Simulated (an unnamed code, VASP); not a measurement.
# InGa3As3P: results and run times by method

The system is an interface cell of composition InGa3As3P. A run at the HSE06 level (8 atoms, 4×3×2 k mesh) finished in 18 s in the unnamed code, on one NVIDIA H100 GPU and 2 threads of an AMD EPYC 7R13 (Zen 3).

Cell: 8 atoms, edges of 4.156, 5.878 and 7.949 Å, angles of 90°. Single points with forces, populations and analysis of states, computed with the unnamed code. Settings: a 4×3×2 k mesh; no spin polarisation. Each run used one NVIDIA H100 GPU and 2 threads of an AMD EPYC 7R13 (Zen 3).
- r²SCAN (plane waves to 500 eV with PAW): 4.7 s; gap 0.42 eV, largest force 0.085 eV/Å
- HSE06 (plane waves to 420 eV with PAW; also fields on a grid): 18 s; gap 0.81 eV, largest force 0.049 eV/Å

No cost ratio is given, since the runs differ in settings.

The cell is the same as above. Single points with forces and stress, run with VASP 6.6.1. Settings: no spin polarisation.
- PBEsol (plane waves to 400 eV with PAW (As, Ga_d, In_d, P); 6×4×3 mesh): gap 0.07 eV, largest force 0.016 eV/Å
- r²SCAN (plane waves to 440 eV with PAW (As, Ga_d, In_d, P); 4×3×2 mesh): gap 0.41 eV, largest force 0.084 eV/Å
- HSE06 (plane waves to 400 eV with PAW (As, Ga_d, In_d, P); 4×3×2 mesh; also fields on a grid): gap 0.80 eV, largest force 0.056 eV/Å

The HSE06 (unnamed code) run was launched with `dft run in.yaml --threads 2 --pin off --max-ram 19000MiB --runs-dir r --events-out ev --progress --plain --backend cuda --devices 0, --max-vram 18GiB`.

Each time is the wall time of a single run on a host shared with other jobs, which makes it rough. Other jobs may have used the GPU too. The unnamed code was a development build of December 2026, and later builds may differ in speed. Gaps lie between the cell's highest filled and lowest empty level on the k mesh. Results belong to these settings; their convergence is not shown here.
